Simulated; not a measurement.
# MoZn6 at 2 levels of theory: results, times and hardware

The system is a crystal of composition MoZn6. A relaxation of cell and atoms at the r²SCAN level (7 atoms, 8×8×8 k mesh) took 64 s, on 1 thread of an Arm Neoverse V2. Every run below took under five minutes.

Starting cell: 7 atoms, space group Fm-3m, edges of 5.393 Å, angles of 60°, 15.85 Å³ per atom. Relaxations of cell and atoms, computed with an electronic-structure code. Settings: an 8×8×8 k mesh; no spin polarisation.
- PBE-D3(BJ) (plane waves to 420 eV with PAW; also fields on a grid): 39 s on 1 thread of an Arm Neoverse V1; relaxed volume 15.67 Å³/atom, no gap
- r²SCAN (plane waves to 500 eV with PAW): 64 s on 1 thread of an Arm Neoverse V2; relaxed volume 15.81 Å³/atom, no gap

No ratio is drawn from the two times, since the runs differ in hardware and settings.

The r²SCAN run was launched with `dft run input.yaml --threads 1 --pin off --max-ram 2560MiB --backend cpu --events-out ev --progress --plain --runs-dir out`.

Times are wall-clock times, each measured once on a host shared with other jobs, which makes it rough. The times of the program are those of a development build of December 2026. The results hold for the settings shown, and need not be converged.
